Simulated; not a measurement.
# CH3CaGa: results and run times by method

CH3CaGa (SMILES [CH3][Ca][Ga]) has 6 atoms, and is taken here as neutral and with spin multiplicity 3, which need not be its ground state. A run at the CCSD(T)/def2-TZVPP level (157 basis functions) took 3.6 min, on 2 threads of an Arm Neoverse V1. Every run below took under five minutes.

Neighbour distances: Ca–Ga 3.11 Å, Ca–C 2.38 Å, C–H 1.10 Å. Single points, computed with an electronic-structure code. Settings: unrestricted. Each run used 2 threads of an Arm Neoverse V1.

| Method | Basis | Energy (hartree) | Correlation energy (hartree) | Dipole (D) | Wall time | Notes |
| --- | --- | --- | --- | --- | --- | --- |
| PBE0 | def2-TZVPD (154 functions) | −2641.82086 | – | 3.06 | 42 s | also forces |
| CCSD(T) | def2-TZVPP (157 functions) | −2640.22215 | −0.62906 | – | 3.6 min | 15 frozen orbitals |

No cost ratio is given, since the runs differ in settings.

Another geometry was used too. Neighbour distances: Ca–Ga 2.86 Å, Ca–C 2.42 Å, C–H 1.10 Å. Single point, computed with an electronic-structure code. Settings: def2-SVP (85 functions); unrestricted; no search from other starts. r²SCAN-D4 took 3.9 s on 2 threads of an Arm Neoverse V1. Result: energy −2641.84833 hartree.

The CCSD(T)/def2-TZVPP run was launched with `dft run input.yaml --threads 2 --pin off --max-ram 4350MiB --events-out events.jsonl --progress --plain --runs-dir runs`.

Times are wall-clock times, each measured once on a shared host, where other jobs can slow it. The times of the program are those of a development build of December 2026. Unless noted, its times include a search for a lower state from other starts. The results hold for the settings shown, and need not be converged.
